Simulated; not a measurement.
# Timings for C3H7ClGe: HF and r²SCAN

C3H7ClGe (SMILES CC=[C](Cl)[GeH3]) has 12 atoms, and is taken here as neutral and with spin multiplicity 1. A run at the r²SCAN-D4/def2-SVP level (127 basis functions) needed 1.9 s, on 2 threads of an Intel Xeon at 2.7 GHz. Every run below took under ten seconds.

Neighbour distances include: Ge–C 1.94 Å, C–Cl 1.73 Å, C–C 1.33 to 1.49 Å, Ge–H 1.49 Å. Single points, computed with an electronic-structure code. Each one ran with 2 threads of an Intel Xeon at 2.7 GHz.
- r²SCAN-D4 (def2-SVP, 127 functions; no search from other starts): 1.9 s; energy −2655.10212 hartree
- HF (STO-3G, 49 functions): 0.49 s; energy −2622.61391 hartree

No cost ratio is given, since the runs differ in settings.

The r²SCAN-D4/def2-SVP run was launched with `dft run input.yaml --threads 2 --pin off --max-ram 4350MiB --events-out events.jsonl --progress --plain --runs-dir runs`.

Times are wall-clock times, each measured once on a shared host, where other jobs can slow it. The program was a development build of December 2026, and later builds may differ in speed. Unless noted, its times include a search for a lower state from other starts. The results hold for the settings shown, and need not be converged.
